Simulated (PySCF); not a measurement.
# How long does PBE0 take for C6H9NO?

C6H9NO (SMILES C=C(C=CC)NC=O) has 17 atoms, and is taken here as neutral and with spin multiplicity 1. An NMR calculation at the PBE0/pcSseg-1 level (181 basis functions) finished in 23 s in PySCF, on 1 thread of an Arm Neoverse V1. Every run below took under a minute.

Neighbour distances include: C–O 1.20 Å, C–N 1.35 to 1.41 Å, C–C 1.33 to 1.49 Å, N–H 1.01 Å. NMR calculations, computed with PySCF 2.14.0 (with in-house routines). Settings: density fitting. Each one ran with 1 thread of an Arm Neoverse V1.
- CAM-B3LYP (ANO-RCC-VDZP, 157 functions): 58 s; mean C shielding 75.9 ppm, mean H shielding 26.89 ppm, HOMO–LUMO gap 8.04 eV
- PBE0 (pcSseg-1, 181 functions; also field gradients): 23 s; mean C shielding 70.2 ppm, mean H shielding 26.80 ppm, HOMO–LUMO gap 5.61 eV

No ratio is drawn from the two times, since the runs differ in settings.

Times are wall-clock times, each measured once on a shared host, where other jobs can slow it. The results hold for the settings shown, and need not be converged.
